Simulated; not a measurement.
# Ca2Ti2N at 2 levels of theory: results, times and hardware

The system is a crystal of composition Ca2Ti2N. A run at the r²SCAN level (5 atoms, 12×12×4 k mesh) took 32 s, on 1 thread of an Arm Neoverse V2. Every run below took under five minutes.

Cell: 5 atoms, space group P-3m1, edges of 3.289, 3.289 and 11.088 Å, angles of 90°, 90° and 120°, 20.77 Å³ per atom. Single points with forces and stress, run with an electronic-structure code. Settings: a 12×12×4 k mesh; no spin polarisation. Each run used 1 thread of an Arm Neoverse V2.

| Method | Basis | Gap (eV) | Pressure (GPa) | Largest force (eV/Å) | Wall time | Notes |
| --- | --- | --- | --- | --- | --- | --- |
| PBE | PAW, 420 eV | none | 0.0 | 0.000 | 83 s | also bands on a path, DOS, Bader charges, populations and fields on a grid |
| r²SCAN | PAW, 500 eV | none | −0.7 | 0.021 | 32 s |  |

No cost ratio is given, since the runs differ in settings.

The r²SCAN run was launched with `dft run input.yaml --threads 1 --pin off --max-ram 2560MiB --backend cpu --events-out ev --progress --plain --runs-dir out`.

Each time is the wall time of a single run on a shared host, where other jobs can slow it. The program was a development build of December 2026, and later builds may differ in speed. The results hold for the settings shown, and need not be converged.
